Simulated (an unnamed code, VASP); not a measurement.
# What r²SCAN cost for VGa3N4

The system is a crystal of composition VGa3N4. A relaxation of cell and atoms at the r²SCAN level (8 atoms, 12×12×4 k mesh) finished in 5.1 min in the unnamed code, on 2 threads of a virtual AMD Turin (Zen 5).

Starting cell: 8 atoms, space group P3m1, edges of 3.200, 3.200 and 10.389 Å, angles of 90°, 90° and 120°, 11.51 Å³ per atom. Relaxation of cell and atoms, computed with the unnamed code. Further output: populations. Settings: plane waves to 500 eV with PAW; a 12×12×4 k mesh; spin-polarised. r²SCAN took 5.1 min on 2 threads of a virtual AMD Turin (Zen 5). Result: relaxed volume 11.50 Å³/atom, gap 0.21 eV, net moment 2.00 μB.

Another cell: 8 atoms, space group P3m1, edges of 3.179, 3.179 and 10.409 Å, angles of 90°, 90° and 120°, 11.39 Å³ per atom. Single point with forces, stress, populations and fields on a grid, run with VASP 6.6.1. Settings: plane waves to 600 eV with PAW (Ga_d, N, V_sv); a 12×12×4 k mesh; spin-polarised; PBEsol. Result: no gap, pressure −2.3 GPa, largest force 0.785 eV/Å.

The forces show that the atoms are well away from equilibrium.

The r²SCAN run was launched with `dft run input.yaml --threads 2 --pin off --max-ram 5120MiB --backend cpu --events-out ev --progress --plain --runs-dir out`.

Times are wall-clock times, each measured once on a shared host, where other jobs can slow it. The times of the unnamed code are those of a development build of December 2026. With spin, its times can include a search for a lower state. Gaps are read on the k mesh, which can miss the band edges. Some runs may not have reached the lowest state. The results hold for the settings shown, and need not be converged.
